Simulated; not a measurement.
# How long does r²SCAN take for CH2In2O?

CH2In2O has 6 atoms, and is taken here as neutral and with spin multiplicity 1. A run at the r²SCAN-D4/def2-SVP level (90 basis functions) took 1.5 s, on 1 thread of an Intel Xeon 6975P-C (Granite Rapids). Every run below took under ten seconds.

Neighbour distances: In–O 2.37 Å, In–C 2.55 Å, C–O 1.25 Å, C–H 1.14 Å. No bond of normal length joins CHIn2O and H, which come within 2.39 Å. Single points, computed with an electronic-structure code. Hardware for each run: 1 thread of an Intel Xeon 6975P-C (Granite Rapids).
- r²SCAN-D4 (def2-SVP, 90 functions; no search from other starts; core potential): 1.5 s; energy −494.75104 hartree, HOMO–LUMO gap 1.82 eV
- HF (STO-3G, 66 functions): 1.1 s; energy −11477.98988 hartree

No ratio is drawn from the two times, since the runs differ in settings.

The r²SCAN-D4/def2-SVP run was launched with `dft run input.yaml --threads 1 --pin off --max-ram 2610MiB --events-out events.jsonl --progress --plain --runs-dir runs`.

Each time is the wall time of a single run on a shared host, where other jobs can slow it. The times of the program are those of a development build of December 2026. Unless noted, its times include a search for a lower state from other starts. The results hold for the settings shown, and need not be converged.
